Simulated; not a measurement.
# What r²SCAN and CCSD(T) cost for C5H5BrO

C5H5BrO (SMILES OC1C=CC=C1Br) has 12 atoms, and is taken here as neutral and with spin multiplicity 1. A run at the CCSD(T)/def2-SVP level (141 basis functions) took 36 s, on 4 threads of an Arm Neoverse V1.

Neighbour distances include: C–Br 1.88 Å, C–O 1.40 Å, C–C 1.35 to 1.52 Å, O–H 0.97 Å. Single points, computed with an electronic-structure code. Each run used 4 threads of an Arm Neoverse V1.
- MP2 (def2-TZVPP, 304 functions; 15 frozen orbitals): 11 s; energy −2840.88368 hartree, correlation energy −1.30744 hartree
- CCSD(T) (def2-SVP, 141 functions; 15 frozen orbitals): 36 s; energy −2840.10350 hartree, correlation energy −1.14817 hartree

No ratio is drawn from the two times, since the runs differ in settings.

Another geometry was used too. Neighbour distances include: C–Br 1.87 Å, C–O 1.40 Å, C–C 1.34 to 1.51 Å, O–H 0.96 Å. Single point, computed with an electronic-structure code. Settings: def2-SVP (141 functions); no search from other starts. r²SCAN-D4 took 2.3 s on 4 threads of an Arm Neoverse V1. Result: energy −2842.19703 hartree.

The CCSD(T)/def2-SVP run was launched with `dft run input.yaml --threads 4 --pin off --max-ram 7830MiB --events-out events.jsonl --progress --plain --runs-dir runs`.

Each time is the wall time of a single run on a host shared with other jobs, which makes it rough. The times of the program are those of a development build of December 2026. Unless noted, its times include a search for a lower state from other starts. Results belong to these settings; their convergence is not shown here.
